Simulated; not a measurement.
# C5H3ClN2: results and run times by method

C5H3ClN2 (SMILES C#Cc1ncc(Cl)[nH]1) has 11 atoms, and is taken here as neutral and with spin multiplicity 1. A run at the CCSD(T)/def2-SVP level (131 basis functions) took 14 s, on 2 threads of an Intel Xeon 6975P-C (Granite Rapids). Every run below took under a minute.

Neighbour distances include: C–Cl 1.72 Å, C–N 1.32 to 1.38 Å, C–C 1.21 to 1.42 Å, N–H 1.01 Å. Single points, computed with an electronic-structure code. Each one ran with 2 threads of an Intel Xeon 6975P-C (Granite Rapids).
- MP2 (def2-TZVPP, 301 functions; 12 frozen orbitals): 10 s; energy −760.87678 hartree, correlation energy −1.35540 hartree
- CCSD(T) (def2-SVP, 131 functions; 12 frozen orbitals): 14 s; energy −760.19850 hartree, correlation energy −1.17348 hartree

No cost ratio is given, since the runs differ in settings.

Another geometry was used too. Neighbour distances include: C–Cl 1.71 Å, C–N 1.31 to 1.37 Å, C–C 1.20 to 1.40 Å, N–H 1.01 Å. Single point, computed with an electronic-structure code. Settings: def2-SVP (131 functions); no search from other starts. r²SCAN-D4 took 1.6 s on 2 threads of an Intel Xeon 6975P-C (Granite Rapids). Result: energy −761.39711 hartree, HOMO–LUMO gap 4.23 eV.

The CCSD(T)/def2-SVP run was launched with `dft run input.yaml --threads 2 --pin off --max-ram 5220MiB --events-out events.jsonl --progress --plain --runs-dir runs`.

Each time is the wall time of a single run on a shared host, where other jobs can slow it. The program was a development build of December 2026, and later builds may differ in speed. Unless noted, its times include a search for a lower state from other starts. The results hold for the settings shown, and need not be converged.
